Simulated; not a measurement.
# Timings for C6H5BO: r²SCAN, CCSD(T) and more

C6H5BO (SMILES Bc1occc1C#C) has 13 atoms, and is taken here as neutral and with spin multiplicity 1. A run at the CCSD(T)/def2-SVP level (137 basis functions) finished in 69 s, on 2 threads of an Intel Xeon at 2.5 GHz (Skylake/Cascade Lake). Every run below took under five minutes.

Neighbour distances include: C–O 1.33 to 1.38 Å, C–C 1.21 to 1.43 Å, B–C 1.52 Å, C–H 1.07 to 1.09 Å. Single points, computed with an electronic-structure code. Each run used 2 threads of an Intel Xeon at 2.5 GHz (Skylake/Cascade Lake).

| Method | Basis | Energy (hartree) | Correlation energy (hartree) | Wall time | Notes |
| --- | --- | --- | --- | --- | --- |
| MP2 | def2-TZVPP (318 functions) | −330.93781 | −1.25323 | 36 s | 8 frozen orbitals |
| CCSD(T) | def2-SVP (137 functions) | −330.42908 | −1.11516 | 69 s | 8 frozen orbitals |

No cost ratio is given, since the runs differ in settings.

Another geometry was used too. Neighbour distances include: C–O 1.33 to 1.37 Å, C–C 1.20 to 1.42 Å, B–C 1.52 Å, C–H 1.05 to 1.07 Å. Single point, run with an electronic-structure code. Settings: def2-SVP (137 functions); no search from other starts. r²SCAN-D4 took 6.7 s on 2 threads of an Intel Xeon at 2.5 GHz (Skylake/Cascade Lake). Result: energy −331.17668 hartree, HOMO–LUMO gap 3.47 eV.

The CCSD(T)/def2-SVP run was launched with `dft run input.yaml --threads 2 --pin off --max-ram 5220MiB --events-out events.jsonl --progress --plain --runs-dir runs`.

Times are wall-clock times, each measured once on a shared host, where other jobs can slow it. The times of the program are those of a development build of December 2026. Unless noted, its times include a search for a lower state from other starts. Results belong to these settings; their convergence is not shown here.
